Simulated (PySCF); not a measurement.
# C8H14BrN: results and run times by method

C8H14BrN (SMILES CC(Br)CCCC(C)C#N) has 24 atoms, and is taken here as neutral and with spin multiplicity 1. An NMR calculation at the PBE0/6-31G* level (186 basis functions) needed 39 s in PySCF, on 1 thread of an Intel Xeon Platinum 8488C (Sapphire Rapids). Every run below took under a minute.

Neighbour distances: C–Br 1.98 Å, C–N 1.14 Å, C–C 1.44 to 1.54 Å, C–H 1.09 to 1.10 Å. NMR calculations, run with PySCF 2.14.0 (with in-house routines). Settings: 6-31G* (186 functions); density fitting. Hardware for each run: 1 thread of an Intel Xeon Platinum 8488C (Sapphire Rapids).
- B97-2: 42 s; mean C shielding 152.2 ppm, mean H shielding 30.60 ppm, HOMO–LUMO gap 7.55 eV
- PBE0: 39 s; mean C shielding 153.0 ppm, mean H shielding 30.48 ppm, HOMO–LUMO gap 7.88 eV

Each time is the wall time of a single run on a shared host, where other jobs can slow it. The results hold for the settings shown, and need not be converged.
